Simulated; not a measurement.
# What PBE and CCSD(T) cost for Ti2O3

Ti2O3 has 5 atoms, and is taken here as neutral and with spin multiplicity 1. A run at the CCSD(T)/def2-TZVPP level (221 basis functions) finished in 3.2 min, on 4 threads of an Intel Xeon Platinum 8259CL (Cascade Lake), building on an earlier run.

Neighbour distances: Ti–Ti 2.68 Å, Ti–O 1.62 to 1.82 Å. Single points, run with an electronic-structure code. Settings: no search from other starts; started from an earlier run. Each one ran with 4 threads of an Intel Xeon Platinum 8259CL (Cascade Lake).

| Method | Basis | Energy (hartree) | Correlation energy (hartree) | HOMO–LUMO gap (eV) | Dipole (D) | Wall time | Notes |
| --- | --- | --- | --- | --- | --- | --- | --- |
| PBE-D4 | def2-TZVP (183 functions) | −1924.21789 | – | 1.23 | 1.20 | 2.7 s | also forces |
| r²SCAN-D4 | def2-TZVP (183 functions) | −1924.68971 | – | 1.59 | – | 4.5 s |  |
| HF | def2-TZVP (183 functions) | −1921.51271 | – | 6.96 | – | 3.1 s |  |
| PBE0-D4 | def2-TZVP (183 functions) | −1924.18211 | – | 3.01 | – | 4.6 s |  |
| PBE-QIDH | def2-TZVP (183 functions) | −1923.89182 | – | – | – | 7.0 s | 13 frozen orbitals |
| CCSD(T) | def2-TZVPP (221 functions) | −1923.20971 | −1.68965 | – | – | 3.2 min | 13 frozen orbitals |

No ratio to PBE-D4/def2-TZVP is drawn for the higher levels, since the runs differ in settings.

The CCSD(T)/def2-TZVPP run was launched with `dft run in.yaml --threads 4 --pin off --events-out ev --progress --plain --max-ram 4787MiB`.

Each time is the wall time of a single run on a shared host, where other jobs can slow it. The program was a development build of December 2026, and later builds may differ in speed. The results hold for the settings shown, and need not be converged.
